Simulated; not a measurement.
# How long does CCSD(T) take for PI3?

PI3 has 4 atoms, and is taken here as neutral and with spin multiplicity 3, which need not be its ground state. A run at the CCSD(T)/def2-SVP level (96 basis functions) finished in 2.2 min, on 1 thread of an Arm Neoverse V1. Every run below took under five minutes.

Neighbour distances: I–I 3.39 Å, P–I 2.45 to 2.52 Å. Single points, run with an electronic-structure code. Settings: unrestricted; core potential. Hardware for each run: 1 thread of an Arm Neoverse V1.

| Method | Basis | Energy (hartree) | Correlation energy (hartree) | Wall time | Notes |
| --- | --- | --- | --- | --- | --- |
| MP2 | def2-TZVPP (192 functions) | −1232.34329 | −1.59737 | 1.7 min | 17 frozen orbitals |
| CCSD(T) | def2-SVP (96 functions) | −1231.08311 | −0.48870 | 2.2 min | 17 frozen orbitals |

No cost ratio is given, since the runs differ in settings.

The CCSD(T)/def2-SVP run was launched with `dft run input.yaml --threads 1 --pin off --max-ram 2610MiB --events-out events.jsonl --progress --plain --runs-dir runs`.

Times are wall-clock times, each measured once on a host shared with other jobs, which makes it rough. The times of the program are those of a development build of December 2026. Unless noted, its times include a search for a lower state from other starts. Results belong to these settings; their convergence is not shown here.
